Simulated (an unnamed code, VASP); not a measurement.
# How long does r²SCAN take for Pb2SnSe3?

The system is a crystal of composition Pb2SnSe3. A relaxation of cell and atoms at the r²SCAN+rVV10 level (6 atoms, 4×4×6 k mesh) took 2.7 min in the unnamed code, on 2 threads of an Arm Neoverse V2.

Starting cell: 6 atoms, space group Cmmm, edges of 6.233, 6.233 and 4.575 Å, angles of 90°, 90° and 100.8°, 29.09 Å³ per atom. Relaxation of cell and atoms, computed with the unnamed code. Settings: plane waves to 500 eV with PAW; a 4×4×6 k mesh; no spin polarisation. r²SCAN+rVV10 took 2.7 min on 2 threads of an Arm Neoverse V2. Result: relaxed volume 30.37 Å³/atom, no gap.

The cell is the same as at the start above. Single point with forces, stress and fields on a grid, run with VASP 6.6.1. Settings: plane waves to 500 eV with PAW (Pb_d, Se, Sn_d); a 4×4×4 k mesh; no spin polarisation; PBEsol with 1 MPI rank on an Intel Xeon. Result: no gap, pressure 0.0 GPa, largest force 0.006 eV/Å.

The r²SCAN+rVV10 run was launched with `dft run input.yaml --threads 2 --pin off --max-ram 2211MiB --backend cpu --events-out ev --progress --plain --runs-dir out`.

Times are wall-clock times, each measured once on a host shared with other jobs, which makes it rough. The unnamed code was a development build of December 2026, and later builds may differ in speed. Results belong to these settings; their convergence is not shown here.
